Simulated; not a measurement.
# The cost of calculations on C4H6MnN2O8

C4H6MnN2O8 has 21 atoms, and is taken here with a charge of −1 and with spin multiplicity 5, which need not be its ground state. A run at the RPA@PBE/def2-TZVP level (515 basis functions) finished in 16 s, on one NVIDIA H100 GPU and 2 threads of an AMD EPYC 7R13 (Zen 3), building on an earlier run. Every run below took under a minute.

Neighbour distances include: Mn–O 1.94 Å, Mn–N 2.33 Å, C–O 1.22 to 1.32 Å, C–C 1.57 Å. Single points, computed with an electronic-structure code. Settings: unrestricted; no search from other starts. Each run used one NVIDIA H100 GPU and 2 threads of an AMD EPYC 7R13 (Zen 3).

| Method | Basis | Energy (hartree) | Correlation energy (hartree) | Wall time | Notes |
| --- | --- | --- | --- | --- | --- |
| PBE-D4 | def2-TZVP (515 functions) | −2017.93157 | – | 8.5 s | density fitting; started from an earlier run; also forces |
| r²SCAN-D4 | def2-TZVP (515 functions) | −2018.62780 | – | 8.5 s | density fitting; started from an earlier run |
| HF | STO-3G (94 functions) | −1989.16662 | – | 6.0 s |  |
| PBE0-D4 | def2-TZVP (515 functions) | −2017.90148 | – | 14 s | density fitting; started from an earlier run |
| PBE-QIDH | def2-TZVP (515 functions) | −2017.57830 | – | 13 s | 19 frozen orbitals; density fitting; started from an earlier run |
| MP2 | def2-TZVP (515 functions) | −2016.51705 | −3.30480 | 10 s | 19 frozen orbitals; started from an earlier run |
| RPA@PBE | def2-TZVP (515 functions) | −2017.97829 | −5.07734 | 16 s | 19 frozen orbitals; started from an earlier run |

No ratio to PBE-D4/def2-TZVP is drawn for the higher levels, since the runs differ in settings. ⟨S²⟩ of the unrestricted determinant reaches 6.40, against 6.00 for a pure spin state. A busy host probably lengthened the runs of HF/STO-3G and PBE0-D4/def2-TZVP.

The RPA@PBE/def2-TZVP run was launched with `dft run in.yaml --threads 2 --pin off --events-out ev --progress --plain --max-ram 32768MiB --backend cuda --devices 0, --max-vram 18GiB`.

Each time is the wall time of a single run on a host shared with other jobs, which makes it rough. Other jobs may have used the GPU too. The program was a development build of December 2026, and later builds may differ in speed. The results hold for the settings shown, and need not be converged.
